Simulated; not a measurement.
# C3H5BS: results and run times by method

C3H5BS (SMILES BC1=C(C)S1) has 10 atoms, and is taken here as neutral and with spin multiplicity 1. A run at the CCSD(T)/def2-TZVPP level (236 basis functions) took 12 min, on 2 threads of an Arm Neoverse V1.

Neighbour distances include: C–S 1.73 to 1.94 Å, C–C 1.31 to 1.46 Å, B–C 1.48 Å, C–H 1.09 Å. Single points, run with an electronic-structure code. Hardware for each run: 2 threads of an Arm Neoverse V1.

| Method | Basis | Energy (hartree) | Correlation energy (hartree) | HOMO–LUMO gap (eV) | Dipole (D) | Wall time | Notes |
| --- | --- | --- | --- | --- | --- | --- | --- |
| LDA | def2-TZVPP (236 functions) | −537.59568 | – | 1.83 | – | 2.2 s |  |
| BLYP-D4 | def2-TZVPP (236 functions) | −540.30017 | – | 1.88 | – | 3.8 s |  |
| B97M-V | def2-TZVPP (236 functions) | −540.26490 | – | 2.25 | – | 17 s |  |
| r²SCAN-D4 | def2-TZVPP (236 functions) | −540.23256 | – | 2.16 | 3.15 | 8.5 s | also forces |
| HSE06-D4 | def2-TZVPP (236 functions) | −540.01488 | – | 2.87 | – | 5.5 s |  |
| LC-ωPBE | def2-TZVPP (236 functions) | −540.11112 | – | 8.17 | – | 4.5 s |  |
| PBE0-D4 | def2-TZVPP (236 functions) | −540.03115 | – | 3.63 | – | 5.5 s |  |
| B2PLYP | def2-TZVPP (236 functions) | −540.08402 | – | – | – | 11 s | 9 frozen orbitals |
| MP2 | def2-QZVPP (448 functions) | −539.52382 | −0.80775 | – | – | 45 s | 9 frozen orbitals |
| RPA@PBE | def2-TZVPP (236 functions) | −539.90988 | −1.27013 | – | – | 14 s | 9 frozen orbitals |
| CCSD(T) | def2-TZVPP (236 functions) | −539.53500 | −0.83663 | – | – | 12 min | 9 frozen orbitals |

On like hardware and at like settings, B2PLYP/def2-TZVPP took about 4.8 times as long as LDA/def2-TZVPP, RPA@PBE/def2-TZVPP about 6.1 times and CCSD(T)/def2-TZVPP about 330 times. No ratio to LDA/def2-TZVPP is drawn for r²SCAN-D4/def2-TZVPP or MP2/def2-QZVPP, since the runs differ in settings.

The CCSD(T)/def2-TZVPP run was launched with `dft run in.yaml --threads 2 --pin off --events-out ev --progress --plain --max-ram 4352MiB`.

Times are wall-clock times, each measured once on a host shared with other jobs, which makes it rough. The times of the program are those of a development build of December 2026. Unless noted, its times include a search for a lower state from other starts. The results hold for the settings shown, and need not be converged.
